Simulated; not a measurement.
C3H6FGaO at 11 levels of theory: results, times and hardware

C3H6FGaO has 12 atoms, and is taken here as neutral and with spin multiplicity 1. A run at the CCSD(T)/def2-TZVPP level (287 basis functions) took 16 s, on one NVIDIA H100 GPU and 2 threads of an AMD EPYC 7R13 (Zen 3).

Neighbour distances include: Ga–O 1.82 Å, Ga–C 2.02 to 2.40 Å, C–F 1.40 Å, C–O 1.43 Å. Single points, computed with an electronic-structure code. Each run used one NVIDIA H100 GPU and 2 threads of an AMD EPYC 7R13 (Zen 3).

Method      Basis                       Energy (hartree)  Correlation energy (hartree)  HOMO–LUMO gap (eV)  Dipole (D)  Wall time  Notes
LDA         def2-TZVPP (287 functions)  −2212.66385       –                             3.75                –           2.9 s
revPBE-D4   def2-TZVPP (287 functions)  −2217.74817       –                             3.89                –           4.1 s
B97M-V      def2-TZVPP (287 functions)  −2217.52821       –                             4.21                –           9.5 s
r²SCAN-D4   def2-TZVPP (287 functions)  −2217.79579       –                             4.32                2.01        6.5 s      also forces
HSE06-D4    def2-TZVPP (287 functions)  −2217.37286       –                             5.11                –           8.5 s
PBE0-D4     def2-TZVPP (287 functions)  −2217.38816       –                             5.88                –           8.0 s
r²SCANh-D4  def2-TZVPP (287 functions)  −2217.76856       –                             5.07                –           9.0 s
B2PLYP      def2-TZVPP (287 functions)  −2217.37558       –                             –                   –           6.5 s      14 frozen orbitals
MP2         def2-QZVPP (554 functions)  −2216.33147       −1.54274                      –                   –           10 s       14 frozen orbitals
RPA@PBE     def2-TZVPP (287 functions)  −2216.55761       −1.91434                      –                   –           9.0 s      14 frozen orbitals
CCSD(T)     def2-TZVPP (287 functions)  −2216.02826       −1.29284                      –                   –           16 s       14 frozen orbitals

No ratio to LDA/def2-TZVPP is drawn for the higher levels, because of different settings or a GPU on a shared host.

The CCSD(T)/def2-TZVPP run was launched with:
    dft run in.yaml --threads 2 --pin off --events-out ev --progress --plain --max-ram 32768MiB --backend cuda --devices 0, --max-vram 18GiB

Times are wall-clock times, each measured once on a host shared with other jobs, which makes it rough. Other jobs may have used the GPU too. The times of the program are those of a development build of December 2026. Unless noted, its times include a search for a lower state from other starts. Results belong to these settings; their convergence is not shown here.
